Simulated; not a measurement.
# Timings for KSb2: PBEsol and r²SCAN

The system is a crystal of composition KSb2. A relaxation of cell and atoms at the r²SCAN+rVV10 level (6 atoms, 4×8×4 k mesh) needed 2.4 min, on 2 threads of an AMD EPYC 7R13 (Zen 3).

Starting cell: 6 atoms, space group Immm, edges of 8.945, 3.348 and 6.672 Å, angles of 90°, 33.31 Å³ per atom. Relaxation of cell and atoms, run with an electronic-structure code. Settings: plane waves to 500 eV with PAW; a 4×8×4 k mesh; no spin polarisation. r²SCAN+rVV10 took 2.4 min on 2 threads of an AMD EPYC 7R13 (Zen 3). Result: relaxed volume 33.35 Å³/atom, no gap.

Starting cell: 12 atoms, edges of 8.884, 6.753 and 6.694 Å, angles of 89.9°, 88.6° and 88.5°, 33.45 Å³ per atom. Relaxation of cell and atoms, run with an electronic-structure code. Settings: plane waves to 420 eV with PAW; a 2×4×4 k mesh; no spin polarisation. PBEsol took 1.8 min on one NVIDIA H100 GPU and 2 threads of an AMD EPYC 7R13 (Zen 3). Result: relaxed volume 30.82 Å³/atom, no gap.

The r²SCAN+rVV10 run was launched with `dft run input.yaml --threads 2 --pin off --max-ram 29491MiB --backend cpu --events-out ev --progress --plain --runs-dir out`.

Times are wall-clock times, each measured once on a host shared with other jobs, which makes it rough. Other jobs may have used the GPU too. The program was a development build of December 2026, and later builds may differ in speed. The results hold for the settings shown, and need not be converged.
